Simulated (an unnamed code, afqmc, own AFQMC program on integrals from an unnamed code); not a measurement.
# The cost of calculations on CH3Zr

CH3Zr has 5 atoms, and is taken here with a charge of +1 and with spin multiplicity 3, which need not be its ground state. A run at the CCSD(T)/def2-QZVPP level (228 basis functions) needed 75 s in the unnamed code, on one NVIDIA H100 GPU and 1 thread of an AMD EPYC 7R13 (Zen 3).

Neighbour distances: Zr–C 2.16 Å, C–H 1.10 Å. Single points, run with the unnamed code. Settings: core potential.

| Method | Basis | Energy (hartree) | Correlation energy (hartree) | Wall time | Hardware | Notes |
| --- | --- | --- | --- | --- | --- | --- |
| PBE | def2-SVP (60 functions) | −86.51248 | – | 28 s | 1 thread, Arm Neoverse V2 | unrestricted |
| revPBE | def2-SVP (60 functions) | −86.59506 | – | 37 s | 1 thread, Arm Neoverse V2 | unrestricted |
| r²SCAN | def2-SVP (60 functions) | −86.56000 | – | 1.7 min | 1 thread, Arm Neoverse V2 | unrestricted |
| HF | def2-SVP (60 functions) | −85.82045 | – | 3.7 s | 1 thread, Arm Neoverse V2 | unrestricted |
| B3LYP | def2-SVP (60 functions) | −86.58331 | – | 9.0 s | 1 thread, Arm Neoverse V2 | unrestricted |
| PBE0 | def2-SVP (60 functions) | −86.50254 | – | 9.5 s | 1 thread, Arm Neoverse V2 | unrestricted |
| ωB97M-V | def2-SVP (60 functions) | −86.44513 | – | 96 s | 1 thread, Arm Neoverse V2 | unrestricted |
| B2PLYP | def2-SVP (60 functions) | −86.35500 | – | 29 s | 1 thread, Arm Neoverse V2 | 5 frozen orbitals; unrestricted |
| RPA@PBE | def2-SVP (60 functions) | −86.15384 | −0.35503 | 71 s | 1 thread, Arm Neoverse V2 | 5 frozen orbitals; unrestricted |
| SC-NEVPT2(10,10) | def2-SVP (60 functions) | −85.99661 | – | 40 s | 1 thread, Arm Neoverse V2 | frozen core; restricted open-shell |
| CCSD(T) | def2-SVP (60 functions) | −86.03129 | −0.21083 | 47 s | 1 thread, Arm Neoverse V2 | 5 frozen orbitals; unrestricted |
| CCSD(T) | def2-QZVPP (228 functions) | −86.14785 | −0.26487 | 75 s | 1 × NVIDIA H100 + 1 thread, AMD EPYC 7R13 (Zen 3) | 5 frozen orbitals; unrestricted |
| CCSDT(Q) | def2-SVP (60 functions) | −86.03236 | −0.21191 | 2.9 min | 1 thread, Arm Neoverse V2 | 5 frozen orbitals; unrestricted |

No ratio to PBE/def2-SVP is drawn for the higher levels, because of different hardware or settings or searches for a lower state. CCSDT(Q)/def2-SVP lies 1.07 millihartree below CCSD(T)/def2-SVP.

The geometry is the same as above. Single point, run with afqmc (an in-house AFQMC program). Settings: def2-SVP (60 functions); unrestricted; 10 correlated electrons; integrals made beforehand. AFQMC/CISD (phaseless, with the CISD trial state; statistical error 0.10 millihartree) result: energy −86.03190 hartree.

The CCSD(T)/def2-QZVPP run was launched with `dft run in.yaml --threads 1 --pin off --events-out ev --progress --plain --max-ram 24576MiB --backend cuda --devices 0, --max-vram 18GiB`.

Each time is the wall time of a single run on a host shared with other jobs, which makes it rough. Other jobs may have used the GPU too. The unnamed code was a development build of December 2026, and later builds may differ in speed. Unless noted, its times include a search for a lower state from other starts. Results belong to these settings; their convergence is not shown here.
